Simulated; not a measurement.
# How long does r²SCAN take for C5H7Cl2F?

C5H7Cl2F (SMILES FCC(Cl)=CCCCl) has 15 atoms, and is taken here as neutral and with spin multiplicity 1. A run at the r²SCAN-D4/def2-SVP level (155 basis functions) needed 2.9 s, on 4 threads of an Arm Neoverse V1.

Neighbour distances: C–Cl 1.73 to 1.79 Å, C–F 1.38 Å, C–C 1.33 to 1.52 Å, C–H 1.08 to 1.10 Å. Single points, computed with an electronic-structure code. Each run used 4 threads of an Arm Neoverse V1.
- r²SCAN-D4 (def2-SVP, 155 functions; no search from other starts): 2.9 s; energy −1214.23291 hartree
- HF (STO-3G, 55 functions): 0.26 s; energy −1198.26617 hartree

No cost ratio is given, since the runs differ in settings.

The r²SCAN-D4/def2-SVP run was launched with `dft run input.yaml --threads 4 --pin off --max-ram 7830MiB --events-out events.jsonl --progress --plain --runs-dir runs`.

Each time is the wall time of a single run on a host shared with other jobs, which makes it rough. The program was a development build of December 2026, and later builds may differ in speed. Unless noted, its times include a search for a lower state from other starts. The results hold for the settings shown, and need not be converged.
